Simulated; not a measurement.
# What PBE and HSE06 cost for KCaBr3

The system is a crystal of composition KCaBr3. A run at the HSE06 level (5 atoms, 2×2×2 k mesh) needed 8.7 s, on 4 threads of an Arm Neoverse V1.

Cell: 5 atoms, space group Pm-3m, edges of 5.660 Å, angles of 90°, 36.26 Å³ per atom. Single points with forces and stress, computed with an electronic-structure code. Settings: no spin polarisation.
- PBE (plane waves to 420 eV with PAW; 4×4×4 mesh; also fields on a grid): 1.4 s on 4 threads of an Arm Neoverse V1; gap 3.94 eV, pressure 0.6 GPa
- r²SCAN (plane waves to 500 eV with PAW; 4×4×4 mesh; also bands on a path): 4.5 s on 2 threads of an Arm Neoverse V2; gap 4.63 eV, pressure 0.0 GPa
- HSE06 (plane waves to 420 eV with PAW; 2×2×2 mesh): 8.7 s on 4 threads of an Arm Neoverse V1; gap 5.06 eV, pressure 0.5 GPa

No ratio to PBE is drawn for r²SCAN or HSE06, since the runs differ in hardware or settings.

Starting cell: 5 atoms, space group Pm-3m, edges of 5.727 Å, angles of 90°, 37.57 Å³ per atom. Relaxation of cell and atoms, run with an electronic-structure code. Settings: plane waves to 500 eV with PAW; a 6×6×6 k mesh; no spin polarisation. r²SCAN took 1.8 min on 1 thread of an Arm Neoverse N1. Result: relaxed volume 38.07 Å³/atom, gap 2.02 eV.

The HSE06 run was launched with `dft run input.yaml --threads 4 --pin off --max-ram 4608MiB --backend cpu --events-out ev --progress --plain --runs-dir out`.

Times are wall-clock times, each measured once on a host shared with other jobs, which makes it rough. The program was a development build of December 2026, and later builds may differ in speed. Gaps are read on the k mesh, which can miss the band edges. The results hold for the settings shown, and need not be converged.
